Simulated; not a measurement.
Timings for C2H8NaOSi: HF and r²SCAN

C2H8NaOSi has 13 atoms, and is taken here with a charge of +1 and with spin multiplicity 1. A run at the r²SCAN-D4/def2-SVP level (115 basis functions) needed 3.3 s, on 2 threads of an Arm Neoverse V1. Every run below took under ten seconds.

Neighbour distances include: Na–Si 3.17 Å, Si–O 1.68 Å, Si–C 1.90 Å, Na–O 2.11 Å. Single points, run with an electronic-structure code. Each run used 2 threads of an Arm Neoverse V1.

Method     Basis                     Energy (hartree)  Wall time  Notes
r²SCAN-D4  def2-SVP (115 functions)  −607.49960        3.3 s      no search from other starts
HF         STO-3G (41 functions)     −598.79583        0.20 s

No cost ratio is given, since the runs differ in settings.

The r²SCAN-D4/def2-SVP run was launched with:
    dft run input.yaml --threads 2 --pin off --max-ram 4350MiB --events-out events.jsonl --progress --plain --runs-dir runs

Each time is the wall time of a single run on a shared host, where other jobs can slow it. The times of the program are those of a development build of December 2026. Unless noted, its times include a search for a lower state from other starts. Results belong to these settings; their convergence is not shown here.
